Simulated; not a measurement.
# CH4AlFSi: results and run times by method

CH4AlFSi (SMILES F[SiH]1[CH2][AlH]1) has 8 atoms, and is taken here as neutral and with spin multiplicity 1. A run at the CCSD(T)/def2-TZVPP level (202 basis functions) needed 56 s, on 2 threads of an Arm Neoverse V2. Every run below took under a minute.

Neighbour distances include: Al–Si 2.32 Å, Si–F 1.61 Å, Si–C 1.87 Å, Al–C 1.97 Å. Single points, computed with an electronic-structure code. Hardware for each run: 2 threads of an Arm Neoverse V2.

| Method | Basis | Energy (hartree) | Correlation energy (hartree) | HOMO–LUMO gap (eV) | Dipole (D) | Wall time | Notes |
| --- | --- | --- | --- | --- | --- | --- | --- |
| LDA | def2-TZVPP (202 functions) | −669.13153 | – | 2.44 | – | 1.4 s |  |
| BLYP-D4 | def2-TZVPP (202 functions) | −672.34124 | – | 2.59 | – | 2.4 s |  |
| B97M-V | def2-TZVPP (202 functions) | −672.19735 | – | 2.90 | – | 10 s |  |
| r²SCAN-D4 | def2-TZVPP (202 functions) | −672.24141 | – | 3.00 | 2.15 | 6.0 s | also forces |
| HSE06-D4 | def2-TZVPP (202 functions) | −671.96240 | – | 3.57 | – | 3.5 s |  |
| LC-ωPBE | def2-TZVPP (202 functions) | −672.09888 | – | 8.82 | – | 2.9 s |  |
| PBE0-D4 | def2-TZVPP (202 functions) | −671.98182 | – | 4.33 | – | 3.3 s |  |
| PBE-QIDH | def2-TZVPP (202 functions) | −671.78383 | – | – | – | 6.0 s | 12 frozen orbitals |
| MP2 | def2-QZVPP (374 functions) | −671.24977 | −0.66385 | – | – | 17 s | 12 frozen orbitals |
| RPA@PBE | def2-TZVPP (202 functions) | −671.53801 | −1.02888 | – | – | 5.0 s | 12 frozen orbitals |
| CCSD(T) | def2-TZVPP (202 functions) | −671.23481 | −0.67155 | – | – | 56 s | 12 frozen orbitals |

With matching settings and hardware, PBE-QIDH/def2-TZVPP took about 4.3 times as long as LDA/def2-TZVPP, RPA@PBE/def2-TZVPP about 3.6 times and CCSD(T)/def2-TZVPP about 40 times. No ratio to LDA/def2-TZVPP is drawn for r²SCAN-D4/def2-TZVPP or MP2/def2-QZVPP, since the runs differ in settings.

The CCSD(T)/def2-TZVPP run was launched with `dft run in.yaml --threads 2 --pin off --events-out ev --progress --plain --max-ram 4352MiB`.

Times are wall-clock times, each measured once on a host shared with other jobs, which makes it rough. The program was a development build of December 2026, and later builds may differ in speed. Unless noted, its times include a search for a lower state from other starts. The results hold for the settings shown, and need not be converged.
